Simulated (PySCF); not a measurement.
# What TPSS and PBE0 cost for Sn2H6

Sn2H6 has 8 atoms, and is taken here with a charge of −1 and with spin multiplicity 2. A run at the PBE0-D3(BJ)/ma-def2-SVP level (90 basis functions) finished in 2.8 s in PySCF, on 1 thread of an Arm Neoverse V1. Every run below took under a minute.

Neighbour distances: Sn–Sn 3.09 Å, Sn–H 1.76 to 1.80 Å. Single points, computed with PySCF 2.14.0 (with in-house routines). Settings: unrestricted; density fitting; core potential. Each one ran with 1 thread of an Arm Neoverse V1.
- TPSS-D3(BJ) (def2-TZVP, 136 functions): 18 s; energy −432.03494 hartree
- PBE0-D3(BJ) (ma-def2-SVP, 90 functions): 2.8 s; energy −432.17679 hartree

No ratio is drawn from the two times, since the runs differ in settings. The highest filled level lies above zero in at least one run, where the extra charge is then held only by the finite basis.

Each time is the wall time of a single run on a shared host, where other jobs can slow it. The results hold for the settings shown, and need not be converged.
